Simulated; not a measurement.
# C4H8FNS at 2 levels of theory: results, times and hardware

C4H8FNS (SMILES CSC(F)=CCN) has 15 atoms, and is taken here as neutral and with spin multiplicity 1. A run at the r²SCAN-D4/def2-SVP level (142 basis functions) finished in 1.7 s, on 4 threads of an Arm Neoverse V1. Every run below took under ten seconds.

Neighbour distances include: C–S 1.77 to 1.82 Å, C–F 1.35 Å, C–N 1.44 Å, C–C 1.33 to 1.51 Å. Single points, computed with an electronic-structure code. Each run used 4 threads of an Arm Neoverse V1.

| Method | Basis | Energy (hartree) | Wall time | Notes |
| --- | --- | --- | --- | --- |
| r²SCAN-D4 | def2-SVP (142 functions) | −709.43365 | 1.7 s | no search from other starts |
| HF | STO-3G (47 functions) | −699.18640 | 0.20 s |  |

No cost ratio is given, since the runs differ in settings.

The r²SCAN-D4/def2-SVP run was launched with `dft run input.yaml --threads 4 --pin off --max-ram 7830MiB --events-out events.jsonl --progress --plain --runs-dir runs`.

Times are wall-clock times, each measured once on a shared host, where other jobs can slow it. The program was a development build of December 2026, and later builds may differ in speed. Unless noted, its times include a search for a lower state from other starts. Results belong to these settings; their convergence is not shown here.
